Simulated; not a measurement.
# Timings for SiPH2F: r²SCAN and PBE0

SiPH2F (SMILES F[SiH]=P) has 5 atoms, and is taken here as neutral and with spin multiplicity 3, which need not be its ground state. A run at the PBE0/def2-TZVPD level (144 basis functions) needed 16 s, on 1 thread of an AMD EPYC (Zen 3).

Neighbour distances: Si–P 2.08 Å, Si–F 1.64 Å, P–H 1.45 Å, Si–H 1.50 Å. Single point, run with an electronic-structure code. Settings: def2-TZVPD (144 functions); unrestricted. PBE0 took 16 s on 1 thread of an AMD EPYC (Zen 3). Result: energy −731.54181 hartree.

Another geometry was used too. Neighbour distances: Si–P 2.09 Å, Si–F 1.62 Å, P–H 1.40 Å, Si–H 1.45 Å. Single point, run with an electronic-structure code. Settings: def2-SVP (60 functions); unrestricted; no search from other starts. r²SCAN-D4 took 6.1 s on 1 thread of an AMD EPYC (Zen 3). Result: energy −731.43823 hartree.

The PBE0/def2-TZVPD run was launched with `dft run input.yaml --threads 1 --pin off --max-ram 2610MiB --events-out events.jsonl --progress --plain --runs-dir runs`.

Each time is the wall time of a single run on a host shared with other jobs, which makes it rough. The program was a development build of December 2026, and later builds may differ in speed. Unless noted, its times include a search for a lower state from other starts. Results belong to these settings; their convergence is not shown here.
